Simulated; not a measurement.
# Timings for CH6AlNSi: BLYP and BHLYP

CH6AlNSi has 10 atoms, and is taken here with a charge of +1 and with spin multiplicity 2. A run at the BHLYP-D3(BJ)-ATM/def2-TZVP level (172 basis functions) took 9.5 s, on 2 threads of an Intel Xeon 6975P-C (Granite Rapids). Every run below took under ten seconds.

Neighbour distances include: Al–Si 2.45 Å, Al–N 1.75 Å, C–N 1.24 Å, Si–H 1.49 Å. Single points with forces, computed with an electronic-structure code. Each run used 2 threads of an Intel Xeon 6975P-C (Granite Rapids).

| Method | Basis | Energy (hartree) | Wall time | Notes |
| --- | --- | --- | --- | --- |
| BLYP-D3(BJ)-ATM | def2-mTZVP (100 functions) | −628.06456 | 6.0 s | unrestricted |
| BHLYP-D3(BJ)-ATM | def2-TZVP (172 functions) | −628.05758 | 9.5 s | restricted open-shell |

No cost ratio is given, since the runs differ in settings.

The BHLYP-D3(BJ)-ATM/def2-TZVP run was launched with `dft run in.yaml --threads 2 --pin off --events-out ev --progress --plain --max-ram 4352MiB`.

Times are wall-clock times, each measured once on a shared host, where other jobs can slow it. The times of the program are those of a development build of December 2026. Unless noted, its times include a search for a lower state from other starts. Results belong to these settings; their convergence is not shown here.
